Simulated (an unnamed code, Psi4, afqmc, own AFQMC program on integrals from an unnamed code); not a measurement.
# CH4N: results and run times by method

CH4N (SMILES [CH2]N) has 6 atoms, and is taken here as neutral and with spin multiplicity 2. A run at the AFQMC/CISD/def2-TZVP level (86 basis functions) finished in afqmc, on one NVIDIA H100 GPU and 2 threads of an AMD EPYC 7R13 (Zen 3), building on an earlier run.

Neighbour distances: C–N 1.39 Å, N–H 1.01 Å, C–H 1.08 Å. Single points, run with the unnamed code. Settings: unrestricted. Hardware for each run: 1 thread of an Arm Neoverse V1.

| Method | Basis | Energy (hartree) | Correlation energy (hartree) | Wall time | Notes |
| --- | --- | --- | --- | --- | --- |
| PBE | def2-TZVP (86 functions) | −95.11415 | – | 5.1 s |  |
| revPBE | def2-TZVP (86 functions) | −95.21257 | – | 5.1 s |  |
| r²SCAN | def2-TZVP (86 functions) | −95.18232 | – | 10 s |  |
| HF | def2-TZVP (86 functions) | −94.63211 | – | 2.0 s |  |
| B3LYP | def2-TZVP (86 functions) | −95.24537 | – | 6.9 s |  |
| PBE0 | def2-TZVP (86 functions) | −95.12449 | – | 6.3 s |  |
| ωB97M-V | def2-TZVP (86 functions) | −95.18558 | – | 41 s |  |
| PBE-QIDH | def2-TZVP (86 functions) | −95.10402 | – | 8.7 s | 2 frozen orbitals |
| MP2 | def2-TZVP (86 functions) | −94.98963 | −0.35752 | 2.2 s | 2 frozen orbitals |
| RPA@PBE | def2-TZVP (86 functions) | −95.21523 | −0.60333 | 9.0 s | 2 frozen orbitals |
| CCSD(T) | def2-TZVP (86 functions) | −95.02828 | −0.39617 | 35 s | 2 frozen orbitals |
| CCSD(T) | pc-2 (116 functions) | −95.03531 | −0.40285 | 22 s | 2 frozen orbitals |
| CCSDT | STO-3G (14 functions) | −93.50738 | −0.11364 | 0.64 s | 2 frozen orbitals |
| CCSDT(Q) | STO-3G (14 functions) | −93.50743 | −0.11369 | 0.88 s | 2 frozen orbitals |
| CCSDTQ | STO-3G (14 functions) | −93.50744 | −0.11370 | 31 s | 2 frozen orbitals |
| full CI | STO-3G (14 functions) | −93.50743 | – | 5.4 s | 2 frozen orbitals |

No ratio to PBE/def2-TZVP is drawn for the higher levels, because of different settings or searches for a lower state. MP2/def2-TZVP gives 90 % of the correlation energy of CCSD(T)/def2-TZVP.

Another geometry was used too. Neighbour distances: C–N 1.39 Å, N–H 1.01 Å, C–H 1.09 Å. Single point, computed with afqmc (an in-house AFQMC program). Settings: def2-TZVP (86 functions); unrestricted; 13 correlated electrons; integrals made beforehand. AFQMC/CISD (phaseless, with the CISD trial state; statistical error 0.20 millihartree) result: energy −95.02949 hartree.

Neighbour distances at the start: C–N 1.39 Å, N–H 1.01 Å, C–H 1.08 Å. Geometry optimisations, computed with the unnamed code. Settings: def2-TZVPP (118 functions); unrestricted.

| Method | Energy (hartree) | Correlation energy (hartree) | Dipole (D) | Wall time | Hardware | Notes |
| --- | --- | --- | --- | --- | --- | --- |
| PBE-D4 | −95.11859 | – | 1.25 | 20 s | 2 threads, Arm Neoverse N1 |  |
| r²SCAN-D4 | −95.18548 | – | 1.15 | 25 s | 2 threads, Arm Neoverse N1 |  |
| B3LYP-D4 | −95.25086 | – | 1.20 | 11 s | 2 threads, Arm Neoverse N1 |  |
| B2PLYP | −95.15666 | – | – | 59 s | 2 threads, Arm Neoverse N1 | 2 frozen orbitals |
| MP2 | −95.00372 | −0.36874 | – | 59 s | 2 threads, Intel Xeon at 2.5 GHz (Skylake/Cascade Lake) | 2 frozen orbitals |

No ratio to PBE-D4 is drawn for the higher levels, because of different hardware or settings or possibly different numbers of steps.

Neighbour distances: C–N 1.39 Å, N–H 1.01 Å, C–H 1.08 Å. Single points, computed with Psi4 1.11. Settings: def2-TZVP (86 functions); unrestricted.

| Method | Energy (hartree) | Correlation energy (hartree) | Dipole (D) | Hardware | Notes |
| --- | --- | --- | --- | --- | --- |
| PBE | −95.11415 | – | 1.29 | 1 thread, Intel Xeon at 2.5 GHz (Skylake/Cascade Lake) | also forces |
| r²SCAN | −95.18232 | – | 1.20 | 1 thread, Intel Xeon at 2.5 GHz (Skylake/Cascade Lake) | also forces |
| HF | −94.63211 | – | 0.97 | 1 thread, Intel Xeon Platinum 8259CL (Cascade Lake) |  |
| B3LYP | −95.24537 | – | 1.22 | 1 thread, Intel Xeon Platinum 8375C (Ice Lake) |  |
| DSD-PBEP86 | −95.05954 | – | – | 1 thread, Intel Xeon Platinum 8488C (Sapphire Rapids) | 2 frozen orbitals; density fitting for correlation |
| MP2 | −94.98963 | −0.35752 | – | 1 thread, Intel Xeon Platinum 8259CL (Cascade Lake) | 2 frozen orbitals |
| MP3 | −95.01115 | −0.37904 | – | 1 thread, Intel Xeon Platinum 8488C (Sapphire Rapids) | 2 frozen orbitals |
| CCSD | −95.01503 | −0.38292 | – | 1 thread, Intel Xeon Platinum 8259CL (Cascade Lake) | 2 frozen orbitals |

MP2 gives 93 % of the correlation energy of CCSD.

The AFQMC/CISD/def2-TZVP run was launched with `afqmc ham --method phaseless --trial cisd --walkers 1600 --populations 20 --least-time 60 --time-step 0.005 --steps-per-block 50 --equilibration-blocks 28 --max-blocks 4000 --target-error 0.00021 --factor-cut 1e-05 --start spin_pure --seed 4808 --release-times 0.24,0.51,0.99,1.62,2.4 --release-step 0.03 --release-every 3 --taylor-order 6`.

Times are wall-clock times, each measured once on a host shared with other jobs, which makes it rough. The times of the unnamed code are those of a development build of December 2026. Unless noted, its times include a search for a lower state from other starts. The results hold for the settings shown, and need not be converged.
